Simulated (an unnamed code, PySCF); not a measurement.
# Timings for C5H6GaN: r²SCAN and more

C5H6GaN has 13 atoms, and is taken here as neutral and with spin multiplicity 1. An NMR calculation at the PBE0/pcSseg-1 level (173 basis functions) finished in PySCF, on 1 thread of an Arm Neoverse N1.

Neighbour distances include: Ga–N 2.26 Å, Ga–C 2.13 to 2.18 Å, C–N 1.18 Å, C–C 1.20 to 1.45 Å. Single points, run with the unnamed code. Hardware for each run: 4 threads of an Arm Neoverse V1.
- r²SCAN-D4 (def2-SVP, 146 functions; no search from other starts): 1.7 s; energy −2173.04916 hartree
- HF (STO-3G, 54 functions): 0.26 s; energy −2145.00115 hartree

Neighbour distances include: Ga–N 2.26 Å, Ga–C 2.13 to 2.18 Å, C–N 1.18 Å, C–C 1.20 to 1.45 Å. NMR calculation with field gradients and fields on a grid, run with PySCF 2.14.0 (with in-house routines). Settings: pcSseg-1 (173 functions); density fitting; PBE0. Result: mean C shielding 121.1 ppm, mean H shielding 28.60 ppm, HOMO–LUMO gap 6.35 eV.

The r²SCAN-D4/def2-SVP run was launched with `dft run input.yaml --threads 4 --pin off --max-ram 7830MiB --events-out events.jsonl --progress --plain --runs-dir runs`.

Each time is the wall time of a single run on a shared host, where other jobs can slow it. The times of the unnamed code are those of a development build of December 2026. Unless noted, its times include a search for a lower state from other starts. The results hold for the settings shown, and need not be converged.
